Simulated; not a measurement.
AgGaTe2 at 3 levels of theory: results, times and hardware

The system is a crystal of composition AgGaTe2. A run at the HSE06 level (4 atoms, 4×4×4 k mesh) finished in 1.8 min, on 4 threads of an Arm Neoverse V1. Every run below took under five minutes.

Cell: 4 atoms, space group C222, edges of 4.341, 4.341 and 6.529 Å, angles of 90°, 90° and 92.6°, 30.73 Å³ per atom. Single points with forces, stress and bands on a path, computed with an electronic-structure code. Settings: no spin polarisation. Each one ran with 4 threads of an Arm Neoverse V1.

Method  Basis        k mesh  Gap (eV)  Pressure (GPa)  Largest force (eV/Å)  Wall time
PBE     PAW, 420 eV  6×6×4   none      1.4             0.156                 5.5 s
r²SCAN  PAW, 500 eV  6×6×4   none      0.0             0.002                 13 s
HSE06   PAW, 420 eV  4×4×4   0.46      0.3             0.119                 1.8 min

No ratio to PBE is drawn for r²SCAN or HSE06, since the runs differ in settings.

The HSE06 run was launched with:
    dft run input.yaml --threads 4 --pin off --max-ram 3686MiB --backend cpu --events-out ev --progress --plain --runs-dir out

Times are wall-clock times, each measured once on a shared host, where other jobs can slow it. The program was a development build of December 2026, and later builds may differ in speed. Gaps are read on the k mesh, which can miss the band edges. The results hold for the settings shown, and need not be converged.
